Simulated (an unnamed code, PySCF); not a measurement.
# C5H3FN2O at 4 levels of theory: results, times and hardware

C5H3FN2O (SMILES O=Cc1ncc(F)cn1) has 12 atoms, and is taken here as neutral and with spin multiplicity 1. A run at the CCSD(T)/def2-SVP level (141 basis functions) finished in 44 s in the unnamed code, on 4 threads of an Arm Neoverse V1.

Neighbour distances include: C–F 1.33 Å, C–O 1.21 Å, C–N 1.33 to 1.35 Å, C–C 1.40 to 1.51 Å. Single points, computed with the unnamed code. Each run used 4 threads of an Arm Neoverse V1.

| Method | Basis | Energy (hartree) | Correlation energy (hartree) | Wall time | Notes |
| --- | --- | --- | --- | --- | --- |
| MP2 | def2-TZVPP (321 functions) | −476.06585 | −1.63035 | 12 s | 9 frozen orbitals |
| CCSD(T) | def2-SVP (141 functions) | −475.27506 | −1.39425 | 44 s | 9 frozen orbitals |

No cost ratio is given, since the runs differ in settings.

Another geometry was used too. Neighbour distances include: C–F 1.34 Å, C–O 1.20 Å, C–N 1.32 to 1.33 Å, C–C 1.39 to 1.49 Å. NMR calculation, run with PySCF 2.14.0 (with in-house routines). Settings: pcSseg-1 (168 functions); density fitting; continuum solvent, dichloromethane; WP04. Result: mean C shielding 7.6 ppm, mean H shielding 22.60 ppm, HOMO–LUMO gap 4.41 eV.

Neighbour distances include: C–F 1.34 Å, C–O 1.20 Å, C–N 1.32 to 1.33 Å, C–C 1.39 to 1.49 Å. Single point, run with the unnamed code. Settings: def2-SVP (141 functions); no search from other starts. r²SCAN-D4 took 1.7 s on 4 threads of an Arm Neoverse V1. Result: energy −476.27153 hartree.

The CCSD(T)/def2-SVP run was launched with `dft run input.yaml --threads 4 --pin off --max-ram 7830MiB --events-out events.jsonl --progress --plain --runs-dir runs`.

Each time is the wall time of a single run on a shared host, where other jobs can slow it. The times of the unnamed code are those of a development build of December 2026. Unless noted, its times include a search for a lower state from other starts. The results hold for the settings shown, and need not be converged.
